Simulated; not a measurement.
The cost of calculations on SiPH3

SiPH3 has 5 atoms, and is taken here with a charge of +1 and with spin multiplicity 4, which need not be its ground state. A run at the CCSDT(Q)/cc-pVDZ level (51 basis functions) finished in 27 s, on 1 thread of an Arm Neoverse V2. Every run below took under a minute.

Neighbour distances: Si–P 2.25 Å, P–H 1.42 Å, Si–H 1.49 Å. Single points, computed with an electronic-structure code. Settings: cc-pVDZ (51 functions); unrestricted. Hardware for each run: 1 thread of an Arm Neoverse V2.

Method     Energy (hartree)  Correlation energy (hartree)  Wall time  Notes
PBE        −631.87543        –                             2.8 s
B97M-V     −632.02208        –                             14 s
r²SCAN     −632.13620        –                             7.5 s      also forces
HF         −631.02756        –                             0.42 s
B3LYP      −632.22597        –                             1.7 s
CAM-B3LYP  −632.18982        –                             2.1 s
PBE0       −631.93644        –                             2.0 s      also forces
B2PLYP     −631.92439        –                             1.9 s      10 frozen orbitals
RPA@PBE    −631.34894        −0.34885                      4.1 s      10 frozen orbitals
CCSD(T)    −631.23045        −0.20290                      4.5 s      10 frozen orbitals; also forces
CCSDT(Q)   −631.23207        −0.20452                      27 s       10 frozen orbitals

No ratio to PBE is drawn for the higher levels, because of different settings or searches for a lower state. CCSDT(Q) lies 1.62 millihartree below CCSD(T).

The CCSDT(Q) run was launched with:
    dft run in.yaml --threads 1 --pin off --events-out ev --progress --plain --max-ram 2393MiB

Times are wall-clock times, each measured once on a host shared with other jobs, which makes it rough. The times of the program are those of a development build of December 2026. Unless noted, its times include a search for a lower state from other starts. Results belong to these settings; their convergence is not shown here.
